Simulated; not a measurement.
# The cost of calculations on C3H6BBr

C3H6BBr has 11 atoms, and is taken here with a charge of −1 and with spin multiplicity 2. A run at the revPBE0/def2-TZVPP level (256 basis functions) took 13 s, on 4 threads of an Arm Neoverse V1. Every run below took under a minute.

Neighbour distances include: C–Br 1.89 Å, C–C 1.40 Å, B–C 1.74 to 1.77 Å, C–H 1.08 Å. Single point with forces, run with an electronic-structure code. Settings: x2c-TZVPPall (256 functions); unrestricted. wPBEh took 16 s on 4 threads of an Arm Neoverse V1. Result: energy −2748.61228 hartree.

Another geometry was used too. Neighbour distances include: C–Br 1.79 Å, C–C 1.35 to 1.53 Å, B–C 1.80 to 1.94 Å, C–H 0.99 to 1.14 Å. The geometry need not be a minimum. Single point with forces, computed with an electronic-structure code. Settings: def2-TZVPP (256 functions); unrestricted. revPBE0 took 13 s on 4 threads of an Arm Neoverse V1. Result: energy −2716.62911 hartree.

The revPBE0/def2-TZVPP run was launched with `dft run in.yaml --threads 4 --pin off --events-out ev --progress --plain --max-ram 10444MiB`.

Each time is the wall time of a single run on a shared host, where other jobs can slow it. The program was a development build of December 2026, and later builds may differ in speed. Unless noted, its times include a search for a lower state from other starts. Results belong to these settings; their convergence is not shown here.
